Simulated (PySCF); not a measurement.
How long does PBE0 take for C5H11NO?

C5H11NO (SMILES CC(C)CC(N)=O) has 18 atoms, and is taken here as neutral and with spin multiplicity 1. A TDDFT calculation at the PBE0/def2-SVPD level (231 basis functions) needed 37 s in PySCF, on 1 thread of an Arm Neoverse V2.

Neighbour distances include: C–O 1.21 Å, C–N 1.36 Å, C–C 1.52 to 1.53 Å, N–H 1.00 to 1.01 Å. TDDFT calculation with polarisability and fields on a grid, computed with PySCF 2.14.0 (with in-house routines). Settings: def2-SVPD (231 functions); density fitting. PBE0 (6 singlets and 2 triplets) took 37 s on 1 thread of an Arm Neoverse V2. Result: lowest singlet excitation 5.75 eV, HOMO–LUMO gap 7.88 eV.

Another geometry was used too. Neighbour distances include: C–O 1.21 Å, C–N 1.36 Å, C–C 1.52 to 1.54 Å, N–H 1.00 to 1.01 Å. NMR calculation with fields on a grid, computed with PySCF 2.14.0 (with in-house routines). Settings: pcSseg-1 (174 functions); density fitting. KT2 took 47 s on 1 thread of an AMD EPYC 7B13 (Zen 3). Result: mean C shielding 125.9 ppm, mean H shielding 29.72 ppm, HOMO–LUMO gap 5.42 eV.

Each time is the wall time of a single run on a shared host, where other jobs can slow it. The results hold for the settings shown, and need not be converged.
